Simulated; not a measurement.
# The cost of calculations on CH3F3OTi

CH3F3OTi has 9 atoms, and is taken here as neutral and with spin multiplicity 3, which need not be its ground state. A run at the PBE0/def2-SVPD level (170 basis functions) finished in 40 s, on 2 threads of an AMD EPYC 9R45 (Zen 5).

Neighbour distances: Ti–F 1.74 Å, Ti–O 1.73 Å, C–O 1.39 Å, C–H 1.10 Å. Single point, computed with an electronic-structure code. Settings: def2-SVPD (170 functions); unrestricted. PBE0 took 40 s on 2 threads of an AMD EPYC 9R45 (Zen 5). Result: energy −1263.19225 hartree.

Another geometry was used too. Neighbour distances: Ti–F 1.75 Å, Ti–O 1.74 Å, C–O 1.40 Å, C–H 1.10 Å. Single point, computed with an electronic-structure code. Settings: def2-SVP (116 functions); unrestricted; no search from other starts. r²SCAN-D4 took 4.2 s on 2 threads of an AMD EPYC 9R45 (Zen 5). Result: energy −1263.56862 hartree.

The PBE0/def2-SVPD run was launched with `dft run input.yaml --threads 2 --pin off --max-ram 5220MiB --events-out events.jsonl --progress --plain --runs-dir runs`.

Times are wall-clock times, each measured once on a shared host, where other jobs can slow it. The program was a development build of December 2026, and later builds may differ in speed. Unless noted, its times include a search for a lower state from other starts. Results belong to these settings; their convergence is not shown here.
